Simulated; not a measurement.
# C5H3NOSe at 3 levels of theory: results, times and hardware

C5H3NOSe (SMILES N#Cc1c[se]c(O)c1) has 11 atoms, and is taken here as neutral and with spin multiplicity 1. A run at the CCSD(T)/def2-SVP level (145 basis functions) needed 1.9 min, on 2 threads of an Intel Xeon at 2.5 GHz (Skylake/Cascade Lake). Every run below took under five minutes.

Neighbour distances include: C–Se 1.85 to 1.88 Å, C–O 1.34 Å, C–N 1.16 Å, C–C 1.36 to 1.44 Å. Single points, run with an electronic-structure code. Each run used 2 threads of an Intel Xeon at 2.5 GHz (Skylake/Cascade Lake).

| Method | Basis | Energy (hartree) | Correlation energy (hartree) | Wall time | Notes |
| --- | --- | --- | --- | --- | --- |
| MP2 | def2-TZVPP (307 functions) | −2721.78674 | −1.47028 | 48 s | 16 frozen orbitals |
| CCSD(T) | def2-SVP (145 functions) | −2720.93000 | −1.28432 | 1.9 min | 16 frozen orbitals |

No ratio is drawn from the two times, since the runs differ in settings.

Another geometry was used too. Neighbour distances include: C–Se 1.85 to 1.89 Å, C–O 1.35 Å, C–N 1.15 Å, C–C 1.36 to 1.43 Å. Single point, computed with an electronic-structure code. Settings: def2-SVP (145 functions); no search from other starts. r²SCAN-D4 took 6.3 s on 2 threads of an Intel Xeon at 2.5 GHz (Skylake/Cascade Lake). Result: energy −2723.10672 hartree, HOMO–LUMO gap 3.85 eV.

The CCSD(T)/def2-SVP run was launched with `dft run input.yaml --threads 2 --pin off --max-ram 5220MiB --events-out events.jsonl --progress --plain --runs-dir runs`.

Times are wall-clock times, each measured once on a shared host, where other jobs can slow it. The program was a development build of December 2026, and later builds may differ in speed. Unless noted, its times include a search for a lower state from other starts. The results hold for the settings shown, and need not be converged.
